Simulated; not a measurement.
# C2H2AlGa: results and run times by method

C2H2AlGa has 6 atoms, and is taken here as neutral and with spin multiplicity 1. A run at the CCSD(T)/def2-TZVP level (159 basis functions) took 38 s, on 2 threads of an Arm Neoverse V1. Every run below took under a minute.

Neighbour distances include: Ga–Al 2.69 Å, Ga–C 2.20 Å, Al–C 1.94 Å, C–C 1.28 Å. Single points, run with an electronic-structure code. Each run used 2 threads of an Arm Neoverse V1.

| Method | Basis | Energy (hartree) | Correlation energy (hartree) | HOMO–LUMO gap (eV) | Dipole (D) | Wall time | Notes |
| --- | --- | --- | --- | --- | --- | --- | --- |
| PBE0 | def2-TZVPD (189 functions) | −2244.18464 | – | 3.41 | 0.39 | 7.2 s | also forces |
| CCSD(T) | def2-TZVP (159 functions) | −2242.64365 | −0.63627 | – | – | 38 s | 16 frozen orbitals |

No cost ratio is given, since the runs differ in settings.

The CCSD(T)/def2-TZVP run was launched with `dft run input.yaml --threads 2 --pin off --max-ram 4350MiB --events-out events.jsonl --progress --plain --runs-dir runs`.

Each time is the wall time of a single run on a shared host, where other jobs can slow it. The program was a development build of December 2026, and later builds may differ in speed. Unless noted, its times include a search for a lower state from other starts. Results belong to these settings; their convergence is not shown here.
